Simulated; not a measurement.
# The cost of calculations on CH3AlOSb

CH3AlOSb has 7 atoms, and is taken here with a charge of −1 and with spin multiplicity 1. A run at the CCSD(T)/def2-SVPD level (123 basis functions) finished in 19 s, on 2 threads of an Intel Xeon Platinum 8488C (Sapphire Rapids). Every run below took under a minute.

Neighbour distances include: Al–Sb 2.87 Å, Sb–O 2.01 Å, C–Sb 2.01 Å, Al–O 1.84 Å. Single points, computed with an electronic-structure code. Settings: core potential. Each run used 2 threads of an Intel Xeon Platinum 8488C (Sapphire Rapids).

| Method | Basis | Energy (hartree) | Correlation energy (hartree) | Wall time | Notes |
| --- | --- | --- | --- | --- | --- |
| MP2 | def2-TZVPPD (232 functions) | −596.59804 | −0.86608 | 9.6 s | 11 frozen orbitals |
| CCSD(T) | def2-SVPD (123 functions) | −596.11640 | −0.61341 | 19 s | 11 frozen orbitals |

No cost ratio is given, since the runs differ in settings.

Another geometry was used too. Neighbour distances include: Al–Sb 2.79 Å, Sb–O 1.98 Å, C–Sb 1.99 Å, Al–O 1.75 Å. Single point, run with an electronic-structure code. Settings: def2-SVPD (123 functions); no search from other starts; core potential. r²SCAN-D4 took 2.4 s on 2 threads of an Intel Xeon Platinum 8488C (Sapphire Rapids). Result: energy −597.71373 hartree, HOMO–LUMO gap 2.68 eV.

The CCSD(T)/def2-SVPD run was launched with `dft run input.yaml --threads 2 --pin off --max-ram 4350MiB --events-out events.jsonl --progress --plain --runs-dir runs`.

Times are wall-clock times, each measured once on a host shared with other jobs, which makes it rough. The times of the program are those of a development build of December 2026. Unless noted, its times include a search for a lower state from other starts. Results belong to these settings; their convergence is not shown here.
